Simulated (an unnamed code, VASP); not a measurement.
# The cost of calculations on Li4MoO5

The system is a crystal of composition Li4MoO5. A relaxation of cell and atoms at the r²SCAN+rVV10 level (10 atoms, 6×6×6 k mesh) finished in 2.4 min in the unnamed code, on 4 threads of an Arm Neoverse N1.

Starting cell: 10 atoms, space group I4, edges of 5.036 Å, angles of 100°, 100° and 130.8°, 8.79 Å³ per atom. Relaxation of cell and atoms, computed with the unnamed code. Further output: fields on a grid. Settings: plane waves to 500 eV with PAW; a 6×6×6 k mesh; no spin polarisation. r²SCAN+rVV10 took 2.4 min on 4 threads of an Arm Neoverse N1. Result: relaxed volume 8.71 Å³/atom, gap 3.27 eV.

The cell is the same as at the start above. Single point with forces and stress, computed with VASP 6.6.1. Settings: plane waves to 750 eV with PAW (Li_sv, Mo_sv, O); a 6×6×6 k mesh; no spin polarisation; PBEsol. Result: gap 2.94 eV, pressure 0.1 GPa, largest force 0.089 eV/Å.

The r²SCAN+rVV10 run was launched with `dft run input.yaml --threads 4 --pin off --max-ram 4608MiB --backend cpu --events-out ev --progress --plain --runs-dir out`.

Each time is the wall time of a single run on a host shared with other jobs, which makes it rough. The unnamed code was a development build of December 2026, and later builds may differ in speed. Gaps are read on the k mesh, which can miss the band edges. Results belong to these settings; their convergence is not shown here.
